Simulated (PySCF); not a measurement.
ErH14O7 at 4 levels of theory: results, times and hardware

ErH14O7 has 22 atoms, and is taken here with a charge of +3 and with spin multiplicity 1. A run at the TPSSh level (201 basis functions) needed 58 s in PySCF, on 4 threads of an Intel Xeon Platinum 8375C (Ice Lake), building on an earlier run.

Neighbour distances: Er–O 2.35 to 2.42 Å, O–H 0.98 Å. Single points with forces, computed with PySCF 2.14.0. Settings: Er lcecp-1-SVP with ECP57, O def2-SVP, H def2-SVP (201 functions); density fitting; 11 f electrons in the core, outside the multiplicity; started from an earlier run. Each one ran with 4 threads of an Intel Xeon Platinum 8375C (Ice Lake).

Method  Energy (hartree)  HOMO–LUMO gap (eV)  Wall time
BP86    −572.11911        5.19                34 s
PBE     −571.49220        5.20                29 s
TPSS    −572.09262        5.60                41 s
TPSSh   −572.03611        6.75                58 s

No ratio to PBE is drawn for TPSS or TPSSh, because of a start from an earlier run.

The TPSSh run was launched with:
    OMP_NUM_THREADS=4 python run.py

Each time is the wall time of a single run on a host shared with other jobs, which makes it rough. The results hold for the settings shown, and need not be converged.
